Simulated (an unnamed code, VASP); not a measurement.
Timings for K3SnSb3: r²SCAN

The system is a crystal of composition K3SnSb3. A relaxation of cell and atoms at the r²SCAN+rVV10 level (7 atoms, 4×4×4 k mesh) needed 36 min in VASP, with 1 MPI rank on an Intel Xeon.

Starting cell: 7 atoms, space group Pm-3m, edges of 6.689 Å, angles of 90°, 42.75 Å³ per atom. Relaxation of cell and atoms, run with VASP 6.6.1. Settings: plane waves to 550 eV with PAW (K_sv, Sb, Sn_d); a 4×4×4 k mesh; no spin polarisation. r²SCAN+rVV10 took 36 min with 1 MPI rank on an Intel Xeon. Result: relaxed volume 44.31 Å³/atom, no gap.

The time of r²SCAN+rVV10 includes a first relaxation with PBE, which took 3.1 min.

Starting cell: 7 atoms, space group Pm-3m, edges of 6.516 Å, angles of 90°, 39.52 Å³ per atom. Relaxation of cell and atoms, computed with the unnamed code. Settings: plane waves to 420 eV with PAW; a 4×4×4 k mesh; no spin polarisation; PBEsol. Result: relaxed volume 42.75 Å³/atom, no gap.

Each step of the r²SCAN+rVV10 run was launched with:
    mpirun -np 1 vasp_std > vasp.out

Each time is the wall time of a single run on a host shared with other jobs, which makes it rough. The results hold for the settings shown, and need not be converged.
